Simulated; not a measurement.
# The cost of calculations on CH6B2Si

CH6B2Si has 10 atoms, and is taken here as neutral and with spin multiplicity 1. A run at the CCSD(T)/def2-TZVPP level (219 basis functions) took 78 s, on 2 threads of an Intel Xeon Platinum 8259CL (Cascade Lake). Every run below took under five minutes.

Neighbour distances include: Si–C 1.95 Å, B–Si 2.05 to 2.08 Å, B–C 1.52 Å, B–B 1.51 Å. Single points, computed with an electronic-structure code. Settings: def2-TZVPP (219 functions). Each one ran with 2 threads of an Intel Xeon Platinum 8259CL (Cascade Lake).

| Method | Energy (hartree) | Correlation energy (hartree) | HOMO–LUMO gap (eV) | Wall time | Notes |
| --- | --- | --- | --- | --- | --- |
| PBE-D4 | −380.60003 | – | – | 3.7 s |  |
| r²SCAN-D4 | −380.80357 | – | – | 6.5 s |  |
| B3LYP-D4 | −380.92877 | – | – | 6.5 s |  |
| PBE0-D4 | −380.64875 | – | 6.21 | 6.5 s |  |
| ωB97M-V | −380.80601 | – | – | 16 s |  |
| CCSD(T) | −380.20327 | −0.58362 | – | 78 s | 8 frozen orbitals |

With matching settings and hardware, r²SCAN-D4 took about 1.8 times as long as PBE-D4, ωB97M-V about 4.3 times and CCSD(T) about 21 times.

The CCSD(T) run was launched with `dft run in.yaml --threads 2 --pin off --events-out ev --progress --plain --max-ram 4352MiB`.

Each time is the wall time of a single run on a host shared with other jobs, which makes it rough. The times of the program are those of a development build of December 2026. Unless noted, its times include a search for a lower state from other starts. The results hold for the settings shown, and need not be converged.
